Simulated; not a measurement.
# How long does PBE0 take for Zn13H30O13?

Zn13H30O13 has 56 atoms, and is taken here as neutral and with spin multiplicity 3, which need not be its ground state. A run at the PBE0-D4/def2-TZVP level (1207 basis functions) needed 44 s, on one NVIDIA H100 GPU and 11 threads of an AMD EPYC 7R13 (Zen 3). Every run below took under a minute.

Neighbour distances: Zn–Zn 2.68 to 2.99 Å, Zn–O 1.92 to 2.24 Å, Zn–H 1.56 to 1.75 Å, O–H 0.98 to 1.01 Å. Single points, computed with an electronic-structure code. Settings: def2-TZVP (1207 functions); unrestricted; no search from other starts; density fitting. Each one ran with one NVIDIA H100 GPU and 11 threads of an AMD EPYC 7R13 (Zen 3).
- PBE-D4 (started from an earlier run): 15 s; energy −24124.42316 hartree
- PBE0-D4: 44 s; energy −24124.62960 hartree

No ratio is drawn from the two times, since the runs differ in settings.

The PBE0-D4 run was launched with `dft run in.yaml --threads 11 --pin off --events-out ev --progress --plain --max-ram 110592MiB --backend cuda --devices 0, --max-vram 75GiB`.

Times are wall-clock times, each measured once on a shared host, where other jobs can slow it. The times of the program are those of a development build of December 2026. Results belong to these settings; their convergence is not shown here.
